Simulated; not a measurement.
C2H4ClSi: results and run times by method

C2H4ClSi (SMILES Cl[Si-]1CC1) has 8 atoms, and is taken here with a charge of −1 and with spin multiplicity 1. A run at the CCSD(T)/def2-SVPD level (123 basis functions) finished in 11 s, on 2 threads of an Arm Neoverse V2. Every run below took under a minute.

Neighbour distances: Si–Cl 2.30 Å, Si–C 1.94 Å, C–C 1.51 Å, C–H 1.10 Å. Single points, run with an electronic-structure code. Each run used 2 threads of an Arm Neoverse V2.

Method   Basis                        Energy (hartree)  Correlation energy (hartree)  HOMO–LUMO gap (eV)  Wall time  Notes
PBE0     def2-TZVPD (199 functions)   −828.04193        –                             4.99                5.4 s      also forces
MP2      def2-TZVPPD (241 functions)  −827.22805        −0.66589                      –                   5.1 s      12 frozen orbitals
CCSD(T)  def2-SVPD (123 functions)    −826.84577        −0.61497                      –                   11 s       12 frozen orbitals

No ratio to PBE0/def2-TZVPD is drawn for MP2/def2-TZVPPD or CCSD(T)/def2-SVPD, since the runs differ in settings.

Another geometry was used too. Neighbour distances: Si–Cl 2.36 Å, Si–C 1.92 Å, C–C 1.53 Å, C–H 1.09 Å. Single point, run with an electronic-structure code. Settings: def2-SVPD (123 functions); no search from other starts. r²SCAN-D4 took 2.1 s on 2 threads of an Arm Neoverse V2. Result: energy −827.97425 hartree.

The CCSD(T)/def2-SVPD run was launched with:
    dft run input.yaml --threads 2 --pin off --max-ram 4350MiB --events-out events.jsonl --progress --plain --runs-dir runs

Times are wall-clock times, each measured once on a host shared with other jobs, which makes it rough. The program was a development build of December 2026, and later builds may differ in speed. Unless noted, its times include a search for a lower state from other starts. Results belong to these settings; their convergence is not shown here.
